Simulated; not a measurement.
# How long does r²SCAN take for CH2CuLiOSi?

CH2CuLiOSi has 7 atoms, and is taken here as neutral and with spin multiplicity 1. A run at the r²SCAN-D4/def2-SVP level (96 basis functions) finished in 6.3 s, on 1 thread of an Intel Xeon at 2.5 GHz (Skylake/Cascade Lake). Every run below took under a minute.

Neighbour distances include: Cu–Si 2.26 Å, Si–O 1.65 Å, Si–C 1.84 Å, C–O 1.61 Å. Single points, run with an electronic-structure code. Each one ran with 1 thread of an Intel Xeon at 2.5 GHz (Skylake/Cascade Lake).

| Method | Basis | Energy (hartree) | Wall time | Notes |
| --- | --- | --- | --- | --- |
| r²SCAN-D4 | def2-SVP (96 functions) | −2051.48076 | 6.3 s | no search from other starts |
| HF | STO-3G (44 functions) | −2025.56913 | 11 s |  |

No ratio is drawn from the two times, since the runs differ in settings.

The r²SCAN-D4/def2-SVP run was launched with `dft run input.yaml --threads 1 --pin off --max-ram 2610MiB --events-out events.jsonl --progress --plain --runs-dir runs`.

Times are wall-clock times, each measured once on a host shared with other jobs, which makes it rough. The times of the program are those of a development build of December 2026. Unless noted, its times include a search for a lower state from other starts. The results hold for the settings shown, and need not be converged.
